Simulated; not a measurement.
# How long does CCSD(T) take for CH6AlGa?

CH6AlGa has 9 atoms, and is taken here as neutral and with spin multiplicity 1. A run at the CCSD(T)/def2-TZVP level (152 basis functions) took 31 s, on 2 threads of an Arm Neoverse V1. Every run below took under a minute.

Neighbour distances include: Ga–Al 2.79 Å, Ga–C 2.40 Å, Al–C 2.10 Å, Ga–H 1.89 Å. Single points, computed with an electronic-structure code. Hardware for each run: 2 threads of an Arm Neoverse V1.

| Method | Basis | Energy (hartree) | Correlation energy (hartree) | HOMO–LUMO gap (eV) | Dipole (D) | Wall time | Notes |
| --- | --- | --- | --- | --- | --- | --- | --- |
| PBE0 | def2-TZVPD (188 functions) | −2208.57698 | – | 5.06 | 2.57 | 8.4 s | also forces |
| CCSD(T) | def2-TZVP (152 functions) | −2207.06158 | −0.53948 | – | – | 31 s | 15 frozen orbitals |

No cost ratio is given, since the runs differ in settings.

The CCSD(T)/def2-TZVP run was launched with `dft run input.yaml --threads 2 --pin off --max-ram 4350MiB --events-out events.jsonl --progress --plain --runs-dir runs`.

Each time is the wall time of a single run on a shared host, where other jobs can slow it. The program was a development build of December 2026, and later builds may differ in speed. Unless noted, its times include a search for a lower state from other starts. Results belong to these settings; their convergence is not shown here.
